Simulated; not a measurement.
# C5H5ClO2 at 3 levels of theory: results, times and hardware

C5H5ClO2 (SMILES COC1=C(Cl)C=C1O) has 13 atoms, and is taken here as neutral and with spin multiplicity 1. A run at the CCSD(T)/def2-SVP level (141 basis functions) finished in 72 s, on 2 threads of an Arm Neoverse V2. Every run below took under five minutes.

Neighbour distances include: C–Cl 1.70 Å, C–O 1.32 to 1.41 Å, C–C 1.34 to 1.58 Å, O–H 0.96 Å. Single points, run with an electronic-structure code. Each run used 2 threads of an Arm Neoverse V2.
- MP2 (def2-TZVPP, 329 functions; 12 frozen orbitals): 21 s; energy −802.91105 hartree, correlation energy −1.45371 hartree
- CCSD(T) (def2-SVP, 141 functions; 12 frozen orbitals): 72 s; energy −802.15073 hartree, correlation energy −1.25181 hartree

No cost ratio is given, since the runs differ in settings.

Another geometry was used too. Neighbour distances include: C–Cl 1.70 Å, C–O 1.33 to 1.41 Å, C–C 1.33 to 1.56 Å, O–H 0.97 Å. Single point, run with an electronic-structure code. Settings: def2-SVP (141 functions); no search from other starts. r²SCAN-D4 took 3.9 s on 2 threads of an Arm Neoverse V2. Result: energy −803.41733 hartree, HOMO–LUMO gap 2.05 eV.

The CCSD(T)/def2-SVP run was launched with `dft run input.yaml --threads 2 --pin off --max-ram 5220MiB --events-out events.jsonl --progress --plain --runs-dir runs`.

Each time is the wall time of a single run on a host shared with other jobs, which makes it rough. The program was a development build of December 2026, and later builds may differ in speed. Unless noted, its times include a search for a lower state from other starts. Results belong to these settings; their convergence is not shown here.
